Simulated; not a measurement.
# What PBE and r²SCAN cost for CaPd3

The system is a crystal of composition CaPd3. A run at the r²SCAN level (4 atoms, 16×16×16 k mesh) needed 2.1 min, on 1 thread of an Intel Xeon 6975P-C (Granite Rapids). Every run below took under five minutes.

Cell: 4 atoms, space group I4/mmm, edges of 4.975 Å, angles of 129.7°, 129.7° and 73.8°, 17.75 Å³ per atom. Single points with forces and stress, computed with an electronic-structure code. Settings: no spin polarisation. Each run used 1 thread of an Intel Xeon 6975P-C (Granite Rapids).
- PBE (plane waves to 420 eV with PAW; 6×6×6 mesh): 1.7 s; no gap, pressure 0.0 GPa
- r²SCAN (plane waves to 500 eV with PAW; 16×16×16 mesh; also bands on a path, DOS, Bader charges, populations and fields on a grid): 2.1 min; no gap, pressure −3.1 GPa

No ratio is drawn from the two times, since the runs differ in settings.

The r²SCAN run was launched with `dft run input.yaml --threads 1 --pin off --max-ram 3072MiB --backend cpu --events-out ev --progress --plain --runs-dir out`.

Each time is the wall time of a single run on a host shared with other jobs, which makes it rough. The times of the program are those of a development build of December 2026. The results hold for the settings shown, and need not be converged.
